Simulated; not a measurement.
# How long does r²SCAN take for Si3H5F?

Si3H5F (SMILES F[Si](=[SiH2])[SiH3]) has 9 atoms, and is taken here as neutral and with spin multiplicity 1. A run at the r²SCAN-D4/def2-SVP level (93 basis functions) finished in 3.3 s, on 1 thread of an Intel Xeon at 2.5 GHz (Skylake/Cascade Lake). Every run below took under ten seconds.

Neighbour distances: Si–Si 2.23 to 2.30 Å, Si–F 1.65 Å, Si–H 1.47 to 1.48 Å. Single points, computed with an electronic-structure code. Each run used 1 thread of an Intel Xeon at 2.5 GHz (Skylake/Cascade Lake).
- r²SCAN-D4 (def2-SVP, 93 functions; no search from other starts): 3.3 s; energy −970.82605 hartree
- HF (STO-3G, 37 functions): 0.57 s; energy −957.67788 hartree

No ratio is drawn from the two times, since the runs differ in settings.

The r²SCAN-D4/def2-SVP run was launched with `dft run input.yaml --threads 1 --pin off --max-ram 2610MiB --events-out events.jsonl --progress --plain --runs-dir runs`.

Each time is the wall time of a single run on a shared host, where other jobs can slow it. The program was a development build of December 2026, and later builds may differ in speed. Unless noted, its times include a search for a lower state from other starts. Results belong to these settings; their convergence is not shown here.
